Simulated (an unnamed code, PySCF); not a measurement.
# How long does PBE0 take for C4H4N2OS2?

C4H4N2OS2 (SMILES CSc1nnsc1C=O) has 13 atoms, and is taken here as neutral and with spin multiplicity 1. An NMR calculation at the PBE0/pcSseg-1 level (187 basis functions) needed 53 s in PySCF, on 1 thread of an Arm Neoverse N1.

Neighbour distances include: N–S 1.64 Å, C–S 1.73 to 1.82 Å, C–O 1.21 Å, N–N 1.26 Å. Single points, computed with the unnamed code. Each one ran with 4 threads of an Arm Neoverse V1.
- r²SCAN-D4 (def2-SVP, 154 functions; no search from other starts): energy −1135.15211 hartree
- HF (STO-3G, 57 functions): energy −1119.55829 hartree

Another geometry was used too. Neighbour distances include: N–S 1.64 Å, C–S 1.73 to 1.82 Å, N–N 1.26 Å, C–O 1.21 Å. NMR calculation with field gradients and a triplet excitation, run with PySCF 2.14.0 (with in-house routines). Settings: pcSseg-1 (187 functions); density fitting. PBE0 took 53 s on 1 thread of an Arm Neoverse N1. Result: mean C shielding 57.1 ppm, mean H shielding 26.77 ppm, HOMO–LUMO gap 4.19 eV.

The r²SCAN-D4/def2-SVP run was launched with `dft run input.yaml --threads 4 --pin off --max-ram 7830MiB --events-out events.jsonl --progress --plain --runs-dir runs`.

Each time is the wall time of a single run on a host shared with other jobs, which makes it rough. The unnamed code was a development build of December 2026. The results hold for the settings shown, and need not be converged.
